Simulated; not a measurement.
# The cost of calculations on C7H14

C7H14 has 21 atoms, and is taken here with a charge of +1 and with spin multiplicity 2. A run at the CCSD(T)/def2-TZVPP level (413 basis functions) needed 7.9 min, on one NVIDIA H100 GPU and 2 threads of an AMD EPYC 7R13 (Zen 3). Every run below took under ten minutes.

Neighbour distances: C–C 1.33 to 1.53 Å, C–H 1.08 to 1.10 Å. Single points, run with an electronic-structure code. Settings: unrestricted. Each one ran with one NVIDIA H100 GPU and 2 threads of an AMD EPYC 7R13 (Zen 3).

| Method | Basis | Energy (hartree) | Correlation energy (hartree) | Wall time | Notes |
| --- | --- | --- | --- | --- | --- |
| PBE-D4 | def2-TZVPP (413 functions) | −274.55675 | – | 8.0 s |  |
| r²SCAN-D4 | def2-TZVPP (413 functions) | −274.76811 | – | 8.0 s |  |
| B3LYP-D4 | def2-TZVPP (413 functions) | −274.97327 | – | 7.5 s |  |
| PBE0-D4 | def2-TZVPP (413 functions) | −274.60338 | – | 6.5 s |  |
| ωB97M-V | def2-TZVPP (413 functions) | −274.77198 | – | 7.5 s |  |
| B2PLYP | def2-TZVPP (413 functions) | −274.66185 | – | 8.5 s | 7 frozen orbitals |
| MP2 | def2-QZVPP (819 functions) | −274.26626 | −1.22232 | 22 s | 7 frozen orbitals |
| CCSD(T) | def2-TZVPP (413 functions) | −274.31164 | −1.28061 | 7.9 min | 7 frozen orbitals |

No ratio to PBE-D4/def2-TZVPP is drawn for the higher levels, because of different settings or searches for a lower state.

The CCSD(T)/def2-TZVPP run was launched with `dft run in.yaml --threads 2 --pin off --events-out ev --progress --plain --max-ram 32768MiB --backend cuda --devices 0, --max-vram 18GiB`.

Each time is the wall time of a single run on a shared host, where other jobs can slow it. Other jobs may have used the GPU too. The program was a development build of December 2026, and later builds may differ in speed. Unless noted, its times include a search for a lower state from other starts. Results belong to these settings; their convergence is not shown here.
